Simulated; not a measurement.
# Timings for Ga11O18: PBE and PBE0

The system is a supercell of composition Ga11O18 with a charge of −1 per cell. A run at the PBE0 level (29 atoms, 1×1×1 shifted k mesh) finished in 17 s, on one NVIDIA H100 GPU and 2 threads of an AMD EPYC 7R13 (Zen 3), building on an earlier run.

Cell: 29 atoms, edges of 9.250, 5.877 and 6.416 Å, angles of 103.3°, 103.9° and 90°, 11.34 Å³ per atom. Single points with forces, computed with an electronic-structure code. Settings: plane waves to 420 eV with PAW (an earlier set); a 1×1×1 shifted k mesh; no spin polarisation. Each run used one NVIDIA H100 GPU and 2 threads of an AMD EPYC 7R13 (Zen 3).
- PBE: 7.9 s; gap 0.03 eV, largest force 1.666 eV/Å
- PBE0 (started from an earlier run): 17 s; gap 1.39 eV, largest force 2.294 eV/Å

No cost ratio is given, since the runs differ in settings. The gap is 1.36 eV wider with PBE0 than with PBE. At one k point in this cell, the results of PBE0 may be off. The forces show that the atoms are well away from equilibrium.

Each time is the wall time of a single run on a shared host, where other jobs can slow it. Other jobs may have used the GPU too. The program was a development build of December 2026, and later builds may differ in speed. Gaps lie between the cell's highest filled and lowest empty level on the k mesh. The 1×1×1 mesh is coarse, and a denser one would cost more. The results hold for the settings shown, and need not be converged.
